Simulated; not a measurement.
# How long does CCSD(T) take for CH4AlClSi?

CH4AlClSi has 8 atoms, and is taken here with a charge of +1 and with spin multiplicity 2. A run at the CCSD(T)/def2-SVP level (88 basis functions) took 6.9 s, on 2 threads of an Arm Neoverse V2.

Neighbour distances include: Si–Cl 2.25 Å, Al–Cl 2.35 Å, Si–C 1.86 Å, Al–C 1.98 Å. Single points, run with an electronic-structure code. Settings: unrestricted. Hardware for each run: 2 threads of an Arm Neoverse V2.

| Method | Basis | Energy (hartree) | Correlation energy (hartree) | Wall time | Notes |
| --- | --- | --- | --- | --- | --- |
| PBE0 | def2-TZVPD (205 functions) | −1032.01229 | – | 11 s | also forces |
| MP2 | def2-TZVPP (213 functions) | −1030.91290 | −0.51700 | 4.8 s | 16 frozen orbitals |
| CCSD(T) | def2-SVP (88 functions) | −1030.46269 | −0.45755 | 6.9 s | 16 frozen orbitals |

No ratio to PBE0/def2-TZVPD is drawn for MP2/def2-TZVPP or CCSD(T)/def2-SVP, since the runs differ in settings.

The CCSD(T)/def2-SVP run was launched with `dft run input.yaml --threads 2 --pin off --max-ram 4350MiB --events-out events.jsonl --progress --plain --runs-dir runs`.

Times are wall-clock times, each measured once on a shared host, where other jobs can slow it. The times of the program are those of a development build of December 2026. Unless noted, its times include a search for a lower state from other starts. The results hold for the settings shown, and need not be converged.
